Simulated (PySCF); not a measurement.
# Timings for C5H7F3NP: PBE0 and B3LYP

C5H7F3NP (SMILES CC#CP(NC)C(F)(F)F) has 17 atoms, and is taken here as neutral and with spin multiplicity 1. An NMR calculation at the B3LYP/pcSseg-1 level (212 basis functions) finished in 46 s in PySCF, on 1 thread of an Intel Xeon Platinum 8259CL (Cascade Lake). Every run below took under a minute.

Neighbour distances include: P–N 1.69 Å, C–P 1.76 to 1.90 Å, C–F 1.33 to 1.34 Å, C–N 1.45 Å. NMR calculations, computed with PySCF 2.14.0 (with in-house routines). Settings: pcSseg-1 (212 functions); density fitting. Each run used 1 thread of an Intel Xeon Platinum 8259CL (Cascade Lake).
- B3LYP: 46 s; mean C shielding 105.7 ppm, mean H shielding 29.08 ppm, HOMO–LUMO gap 6.22 eV
- PBE0 (continuum solvent, methanol): 48 s; mean C shielding 110.8 ppm, mean H shielding 28.76 ppm, HOMO–LUMO gap 6.62 eV

No cost ratio is given, since the runs differ in settings.

Times are wall-clock times, each measured once on a host shared with other jobs, which makes it rough. The results hold for the settings shown, and need not be converged.
